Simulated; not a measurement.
# What PBE and CCSD(T) cost for InAlH3O3Cl3

InAlH3O3Cl3 has 11 atoms, and is taken here as neutral and with spin multiplicity 1. A run at the CCSD(T)/def2-TZVPP level took 6.5 min, on 8 threads of an Intel Xeon 6975P-C (Granite Rapids). Every run below took under ten minutes.

Neighbour distances include: In–Cl 2.32 to 2.51 Å, In–Al 3.24 Å, In–O 2.14 Å, Al–Cl 2.34 Å. Single points, computed with an electronic-structure code. Settings: def2-TZVPP; core potential.

| Method | Energy (hartree) | Dipole (D) | Wall time | Hardware | Notes |
| --- | --- | --- | --- | --- | --- |
| LDA | −2033.75205 | 1.30 | 2.8 s | 8 threads, Arm Neoverse V2 | also forces |
| PBE-D4 | −2040.25743 | 1.28 | 3.8 s | 8 threads, Arm Neoverse V2 | also forces |
| B97M-V | −2040.70823 | 1.29 | 14 s | 8 threads, Arm Neoverse V2 | also forces |
| r²SCAN-D4 | −2041.04582 | 1.31 | 7.6 s | 8 threads, Arm Neoverse V2 | also forces |
| B3LYP-D4 | −2041.33846 | 1.24 | 8.6 s | 8 threads, Arm Neoverse V2 | also forces |
| PBE0-D4 | −2040.39007 | 1.27 | 8.9 s | 8 threads, Arm Neoverse V2 | also forces |
| ωB97M-V | −2041.00192 | 1.27 | 18 s | 8 threads, Arm Neoverse V2 | also forces |
| B2PLYP | −2040.33448 | – | 9.9 s | 8 threads, Arm Neoverse V2 |  |
| MP2 | −2038.16575 | – | 7.4 s | 8 threads, Arm Neoverse V2 |  |
| CCSD(T) | −2038.27248 | – | 6.5 min | 8 threads, Intel Xeon 6975P-C (Granite Rapids) |  |

On like hardware and at like settings, r²SCAN-D4 took about 2.0 times as long as PBE-D4, and ωB97M-V about 4.8 times. No ratio to PBE-D4 is drawn for B2PLYP, MP2 or CCSD(T), since the runs differ in hardware or settings.

The CCSD(T) run was launched with `dft run input.yaml --threads 8 --pin off --max-ram 18432MiB --backend cpu --events-out ev --progress --plain --runs-dir out`.

Each time is the wall time of a single run on a host shared with other jobs, which makes it rough. The program was a development build of December 2026, and later builds may differ in speed. Unless noted, its times include a search for a lower state from other starts. The results hold for the settings shown, and need not be converged.
